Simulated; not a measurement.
# CH5LiOSi2: results and run times by method

CH5LiOSi2 has 10 atoms, and is taken here as neutral and with spin multiplicity 1. A run at the r²SCAN-D4/def2-SVP level (98 basis functions) took 1.9 s, on 2 threads of an Arm Neoverse V2. Every run below took under ten seconds.

Neighbour distances include: Si–O 1.52 Å, Si–C 1.77 to 1.96 Å, Li–Si 2.42 Å, Li–C 2.47 Å. No bond of normal length joins CH3LiOSi2, H and H, which come within 0.82 Å. Single points, computed with an electronic-structure code. Each one ran with 2 threads of an Arm Neoverse V2.

| Method | Basis | Energy (hartree) | Wall time | Notes |
| --- | --- | --- | --- | --- |
| r²SCAN-D4 | def2-SVP (98 functions) | −702.34470 | 1.9 s | no search from other starts |
| HF | STO-3G (38 functions) | −692.45369 | 0.16 s |  |

No ratio is drawn from the two times, since the runs differ in settings.

The r²SCAN-D4/def2-SVP run was launched with `dft run input.yaml --threads 2 --pin off --max-ram 4350MiB --events-out events.jsonl --progress --plain --runs-dir runs`.

Times are wall-clock times, each measured once on a host shared with other jobs, which makes it rough. The times of the program are those of a development build of December 2026. Unless noted, its times include a search for a lower state from other starts. Results belong to these settings; their convergence is not shown here.
